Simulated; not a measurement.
ZnSnSiF2 at 2 levels of theory: results, times and hardware

ZnSnSiF2 has 5 atoms, and is taken here as neutral and with spin multiplicity 1. A run at the r²SCAN-D4/def2-SVP level (103 basis functions) finished in 5.4 s, on 1 thread of an Arm Neoverse V2.

Neighbour distances: Zn–Sn 2.59 Å, Sn–Si 2.67 Å, Sn–F 2.13 Å, Si–F 1.72 Å. Single points, computed with an electronic-structure code. Hardware for each run: 1 thread of an Arm Neoverse V2.

Method     Basis                     Energy (hartree)  HOMO–LUMO gap (eV)  Wall time  Notes
r²SCAN-D4  def2-SVP (103 functions)  −2482.34069       0.93                5.4 s      no search from other starts; core potential
HF         STO-3G (64 functions)     −8202.15736       –                   14 s

No cost ratio is given, since the runs differ in settings.

The r²SCAN-D4/def2-SVP run was launched with:
    dft run input.yaml --threads 1 --pin off --max-ram 2610MiB --events-out events.jsonl --progress --plain --runs-dir runs

Each time is the wall time of a single run on a shared host, where other jobs can slow it. The times of the program are those of a development build of December 2026. Unless noted, its times include a search for a lower state from other starts. The results hold for the settings shown, and need not be converged.
